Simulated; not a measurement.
# Timings for Li2BBr3Cl: PBE and r²SCAN

The system is a periodic cell of composition Li2BBr3Cl. A run at the r²SCAN level (7 atoms, 8×8×4 k mesh) needed 1.8 min, on 1 thread of an Intel Xeon Platinum 8259CL (Cascade Lake).

Cell: 7 atoms, space group P1, edges of 4.636, 4.465 and 8.614 Å, angles of 89.4°, 86.6° and 86.6°, 25.38 Å³ per atom. Single points with forces and stress, computed with an electronic-structure code. Settings: an 8×8×4 k mesh; no spin polarisation. Each one ran with 1 thread of an Intel Xeon Platinum 8259CL (Cascade Lake).
- PBE (plane waves to 420 eV with PAW; also bands on a path, DOS, Bader charges, populations and fields on a grid): 5.4 min; no gap, pressure 0.0 GPa, largest force 0.005 eV/Å
- r²SCAN (plane waves to 500 eV with PAW): 1.8 min; no gap, pressure −0.6 GPa, largest force 0.061 eV/Å

No cost ratio is given, since the runs differ in settings.

The r²SCAN run was launched with `dft run input.yaml --threads 1 --pin off --max-ram 2560MiB --backend cpu --events-out ev --progress --plain --runs-dir out`.

Each time is the wall time of a single run on a shared host, where other jobs can slow it. The times of the program are those of a development build of December 2026. The results hold for the settings shown, and need not be converged.
